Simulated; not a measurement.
# Timings for HfI2F2: revPBE and PBE0

HfI2F2 has 5 atoms, and is taken here with a charge of +1 and with spin multiplicity 2. A run at the PBE0/def2-TZVPD level (241 basis functions) needed 72 s, on 2 threads of an Intel Xeon 6975P-C (Granite Rapids). Every run below took under five minutes.

Neighbour distances: Hf–I 2.70 Å, Hf–F 1.89 Å. Single point, run with an electronic-structure code. Settings: def2-TZVPD (241 functions); unrestricted; core potential. PBE0 took 72 s on 2 threads of an Intel Xeon 6975P-C (Granite Rapids). Result: energy −842.99479 hartree.

Another geometry was used too. Neighbour distances: Hf–I 2.68 to 2.69 Å, Hf–F 1.86 to 1.90 Å. The geometry need not be a minimum. Single point with forces, computed with an electronic-structure code. Settings: def2-TZVPD (241 functions); restricted open-shell; core potential. revPBE took 1.9 min on 4 threads of an Intel Xeon at 2.5 GHz. Result: energy −843.24585 hartree.

The PBE0 run was launched with `dft run input.yaml --threads 2 --pin off --max-ram 5220MiB --events-out events.jsonl --progress --plain --runs-dir runs`.

Each time is the wall time of a single run on a host shared with other jobs, which makes it rough. The times of the program are those of a development build of December 2026. Unless noted, its times include a search for a lower state from other starts. The results hold for the settings shown, and need not be converged.
